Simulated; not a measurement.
# Zn14InO16: results and run times by method

The system is a supercell of composition Zn14InO16 with a charge of −1 per cell. A run at the HSE06 level (31 atoms, 1×1×1 shifted k mesh) needed 24 s, on 8 threads of an Intel Xeon 6975P-C (Granite Rapids). Every run below took under a minute.

Cell: 31 atoms, edges of 6.560, 6.560 and 10.588 Å, angles of 90°, 90° and 120°, 12.73 Å³ per atom. Single points with forces, computed with an electronic-structure code. Settings: no spin polarisation. Each one ran with 8 threads of an Intel Xeon 6975P-C (Granite Rapids).
- LDA (plane waves to 420 eV with PAW (an earlier set); 1×1×1 shifted mesh): 2.1 s; gap 2.40 eV, largest force 0.514 eV/Å
- PBE (plane waves to 420 eV with PAW (an earlier set); 2×2×2 shifted mesh): 4.5 s; gap 1.54 eV, largest force 0.159 eV/Å
- r²SCAN (plane waves to 500 eV with PAW (an earlier set); 1×1×1 shifted mesh): 3.3 s; gap 2.91 eV, largest force 0.302 eV/Å
- HSE06 (plane waves to 420 eV with PAW (an earlier set); 1×1×1 shifted mesh): 24 s; gap 4.17 eV, largest force 0.500 eV/Å

On like hardware and at like settings, HSE06 took about 11 times as long as LDA. No ratio to LDA is drawn for r²SCAN, since the runs differ in settings. The gap is 1.77 eV wider with HSE06 than with LDA. At one k point in this cell, the results of HSE06 may be off.

The HSE06 run was launched with `dft run input.yaml --threads 8 --pin off --max-ram 19783MiB --backend cpu --events-out ev --progress --plain --runs-dir out`.

Times are wall-clock times, each measured once on a shared host, where other jobs can slow it. The times of the program are those of a development build of December 2026. Gaps lie between the cell's highest filled and lowest empty level on the k mesh. The 1×1×1 mesh is coarse, and a denser one would cost more. Results belong to these settings; their convergence is not shown here.
